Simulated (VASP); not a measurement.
What PBE and r²SCAN cost for P

The system is a crystal of composition P. A run at the r²SCAN level (2 atoms, 11×11×11 k mesh) finished in 86 s in VASP, with 1 MPI rank on an Intel Xeon 6975P-C (Granite Rapids).

Cell: 2 atoms, space group Fd-3m, edges of 3.930 Å, angles of 60°, 21.46 Å³ per atom. Single points, computed with VASP 6.6.1. Settings: no spin polarisation.

Method  Basis            k mesh    Gap (eV)  Pressure (GPa)  Wall time  Hardware
PBE     PAW (P), 500 eV  34×34×34  none      −1.7            4.3 min    1 MPI rank, Intel Xeon
r²SCAN  PAW (P), 520 eV  11×11×11  none      −3.0            86 s       1 MPI rank, Intel Xeon 6975P-C (Granite Rapids)

No cost ratio is given, since the runs differ in hardware and settings. The time of r²SCAN includes a first step with PBE, which took 19 s.

Starting cell: 2 atoms, space group Fd-3m, edges of 3.893 Å, angles of 60°, 20.86 Å³ per atom. Relaxation of cell and atoms, computed with VASP 6.6.1. Settings: plane waves to 600 eV with PAW (P); an 18×18×18 k mesh; no spin polarisation. r²SCAN took 4.0 min with 1 MPI rank on an Intel Xeon. Result: relaxed volume 19.93 Å³/atom, no gap.

The time of r²SCAN includes a first step with PBE, which took 21 s.

Each step of the r²SCAN (single point) run was launched with:
    mpirun -np 1 vasp_std > vasp.out

Times are wall-clock times, each measured once on a host shared with other jobs, which makes it rough. The results hold for the settings shown, and need not be converged.
